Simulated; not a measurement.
# Ti8AlN8 at 3 levels of theory: results, times and hardware

The system is a supercell of composition Ti8AlN8. A run at the r²SCAN level (17 atoms, 4×4×4 k mesh) finished in 10 s, on 4 threads of an Intel Xeon 6975P-C (Granite Rapids).

Cell: 17 atoms, edges of 6.006 Å, angles of 60°, 9.01 Å³ per atom. Single points with forces, computed with an electronic-structure code. Settings: a 4×4×4 k mesh; no spin polarisation. Hardware for each run: 4 threads of an Intel Xeon 6975P-C (Granite Rapids).
- LDA (plane waves to 420 eV with PAW (an earlier set)): 4.2 s; no gap, largest force 0.307 eV/Å
- PBEsol (plane waves to 420 eV with PAW (an earlier set)): 4.1 s; no gap, largest force 0.152 eV/Å
- r²SCAN (plane waves to 500 eV with PAW (an earlier set)): 10 s; no gap, largest force 0.329 eV/Å

No ratio to LDA is drawn for r²SCAN, since the runs differ in settings.

The r²SCAN run was launched with `dft run input.yaml --threads 4 --pin off --max-ram 9420MiB --backend cpu --events-out ev --progress --plain --runs-dir out`.

Times are wall-clock times, each measured once on a shared host, where other jobs can slow it. The program was a development build of December 2026, and later builds may differ in speed. The results hold for the settings shown, and need not be converged.
